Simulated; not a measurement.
How long does r²SCAN take for NH2SF?

NH2SF (SMILES F.N=S) has 5 atoms, and is taken here as neutral and with spin multiplicity 1. A run at the r²SCAN-D4/def2-SVP level (56 basis functions) took 0.73 s, on 2 threads of an Arm Neoverse V1. Every run below took under ten seconds.

Neighbour distances: N–S 1.54 Å, F–H 0.96 Å, N–H 1.02 Å. No bond of normal length joins HF and NHS, which come within 1.62 Å. Single points, computed with an electronic-structure code. Each run used 2 threads of an Arm Neoverse V1.

Method     Basis                    Energy (hartree)  Wall time  Notes
r²SCAN-D4  def2-SVP (56 functions)  −553.55955        0.73 s     no search from other starts
HF         STO-3G (21 functions)    −545.96578        0.06 s

No ratio is drawn from the two times, since the runs differ in settings.

The r²SCAN-D4/def2-SVP run was launched with:
    dft run input.yaml --threads 2 --pin off --max-ram 4350MiB --events-out events.jsonl --progress --plain --runs-dir runs

Times are wall-clock times, each measured once on a shared host, where other jobs can slow it. The times of the program are those of a development build of December 2026. Unless noted, its times include a search for a lower state from other starts. The results hold for the settings shown, and need not be converged.
